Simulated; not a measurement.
NbNO at 6 levels of theory: results, times and hardware

The system is a crystal of composition NbNO. A run at the HSE06 level (6 atoms, 6×6×6 k mesh) finished in 3.0 min, on 4 threads of an Arm Neoverse V1. Every run below took under five minutes.

Cell: 6 atoms, space group I4_1md, edges of 5.845 Å, angles of 140.8°, 140.8° and 56.6°, 13.16 Å³ per atom. Single points with forces and stress, run with an electronic-structure code. Settings: no spin polarisation.

Method  Basis        k mesh    Gap (eV)  Pressure (GPa)  Largest force (eV/Å)  Wall time  Hardware                    Notes
PBE     PAW, 420 eV  6×6×6     1.11      3.5             0.137                 3.0 s      4 threads, Arm Neoverse N1
r²SCAN  PAW, 500 eV  10×10×10  1.44      0.0             0.000                 22 s       4 threads, Arm Neoverse V1  also bands on a path and fields on a grid
HF      PAW, 420 eV  6×6×6     9.27      −3.7            0.789                 4.1 min    4 threads, Arm Neoverse V1  also bands on a path and fields on a grid
HSE06   PAW, 420 eV  6×6×6     2.08      −3.5            0.284                 3.0 min    4 threads, Arm Neoverse V1  also bands on a path
PBE0    PAW, 420 eV  6×6×6     2.77      −3.5            0.300                 3.2 min    4 threads, Arm Neoverse V1  also bands on a path

No ratio to PBE is drawn for r²SCAN, HSE06 or PBE0, since the runs differ in hardware and settings. From PBE to HSE06 the gap goes from 1.11 to 2.08 eV.

Starting cell: 6 atoms, space group I4_1md, edges of 5.892 Å, angles of 141°, 141° and 56.4°, 13.40 Å³ per atom. Relaxations of cell and atoms, computed with an electronic-structure code. Settings: an 8×8×8 k mesh; no spin polarisation. Hardware for each run: 4 threads of an Arm Neoverse V1.

Method  Basis        Relaxed volume (Å³/atom)  Gap (eV)  Wall time  Notes
PBEsol  PAW, 420 eV  13.01                     1.04      47 s       also fields on a grid
r²SCAN  PAW, 500 eV  13.16                     1.44      55 s

No ratio is drawn from the two times, since the runs differ in settings.

The HSE06 run was launched with:
    dft run input.yaml --threads 4 --pin off --max-ram 4608MiB --backend cpu --events-out ev --progress --plain --runs-dir out

Times are wall-clock times, each measured once on a shared host, where other jobs can slow it. The program was a development build of December 2026, and later builds may differ in speed. Gaps are read on the k mesh, which can miss the band edges. The results hold for the settings shown, and need not be converged.
